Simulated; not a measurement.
# How long does B3LYP take for BNH6O3?

BNH6O3 has 11 atoms, and is taken here as neutral and with spin multiplicity 1. A geometry optimisation at the B3LYP/def2-SVP level (100 basis functions) took 10 s, on 2 threads of an Intel Xeon 6975P-C (Granite Rapids). Every run below took under a minute.

Neighbour distances at the start: B–O 1.36 to 1.38 Å, B–N 1.49 Å, O–H 0.96 to 0.99 Å, N–H 1.01 Å. No bond of normal length joins BNH4O2 and H2O, which come within 2.26 Å. Geometry optimisation, computed with an electronic-structure code. Settings: def2-SVP (100 functions). B3LYP took 10 s on 2 threads of an Intel Xeon 6975P-C (Granite Rapids). Result: energy −308.80686 hartree, dipole 3.44 D.

Neighbour distances at the start: B–O 1.37 to 1.38 Å, B–N 1.49 Å, O–H 0.96 to 0.99 Å, N–H 1.01 Å. No bond of normal length joins BNH4O2 and H2O, which come within 2.26 Å. Geometry optimisation, run with an electronic-structure code. Settings: def2-SVP (100 functions). r²SCAN-D4 took 18 s on 4 threads of an Arm Neoverse V1. Result: energy −308.64113 hartree, dipole 2.52 D.

The B3LYP run was launched with `dft run input.yaml --threads 2 --pin off --max-ram 3072MiB --backend cpu --events-out ev --progress --plain --runs-dir out`.

Each time is the wall time of a single run on a shared host, where other jobs can slow it. The program was a development build of December 2026, and later builds may differ in speed. Unless noted, its times include a search for a lower state from other starts. The results hold for the settings shown, and need not be converged.
